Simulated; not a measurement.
C6H8Sn: results and run times by method

C6H8Sn has 15 atoms, and is taken here with a charge of +1 and with spin multiplicity 2. A run at the CCSD(T)/def2-SVP level (150 basis functions) took 5.8 min, on 4 threads of an Intel Xeon at 2.5 GHz, building on an earlier run. Every run below took under ten minutes.

Neighbour distances: Sn–C 2.15 Å, C–C 1.40 to 1.41 Å, Sn–H 1.71 to 1.72 Å, C–H 1.09 to 1.10 Å. Single points, run with an electronic-structure code. Settings: unrestricted; no search from other starts; core potential. Each run used 4 threads of an Intel Xeon at 2.5 GHz.

Method   Basis                      Energy (hartree)  Correlation energy (hartree)  Wall time  Notes
PBE-D4   def2-TZVP (284 functions)  −447.17048        –                             22 s       started from an earlier run
PBE0-D4  def2-TZVP (284 functions)  −447.20122        –                             76 s
CCSD(T)  def2-SVP (150 functions)   −445.67363        −0.95529                      5.8 min    10 frozen orbitals; started from an earlier run

No ratio to PBE-D4/def2-TZVP is drawn for PBE0-D4/def2-TZVP or CCSD(T)/def2-SVP, since the runs differ in settings.

The CCSD(T)/def2-SVP run was launched with:
    dft run in.yaml --threads 4 --pin off --events-out ev --progress --plain --max-ram 4787MiB

Times are wall-clock times, each measured once on a shared host, where other jobs can slow it. The program was a development build of December 2026, and later builds may differ in speed. The results hold for the settings shown, and need not be converged.
